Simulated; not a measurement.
# What HF and r²SCAN cost for C3H6Al2

C3H6Al2 (SMILES [AlH2][C]1=[C]([AlH2])C1) has 11 atoms, and is taken here as neutral and with spin multiplicity 1. A run at the r²SCAN-D4/def2-SVP level (108 basis functions) took 2.3 s, on 2 threads of an Arm Neoverse V2. Every run below took under ten seconds.

Neighbour distances: Al–C 1.95 Å, C–C 1.35 to 1.52 Å, Al–H 1.55 Å, C–H 1.08 Å. Single points, computed with an electronic-structure code. Each one ran with 2 threads of an Arm Neoverse V2.

| Method | Basis | Energy (hartree) | Wall time | Notes |
| --- | --- | --- | --- | --- |
| r²SCAN-D4 | def2-SVP (108 functions) | −602.30369 | 2.3 s | no search from other starts |
| HF | STO-3G (39 functions) | −593.63395 | 0.16 s |  |

No cost ratio is given, since the runs differ in settings.

The r²SCAN-D4/def2-SVP run was launched with `dft run input.yaml --threads 2 --pin off --max-ram 4350MiB --events-out events.jsonl --progress --plain --runs-dir runs`.

Times are wall-clock times, each measured once on a host shared with other jobs, which makes it rough. The program was a development build of December 2026, and later builds may differ in speed. Unless noted, its times include a search for a lower state from other starts. Results belong to these settings; their convergence is not shown here.
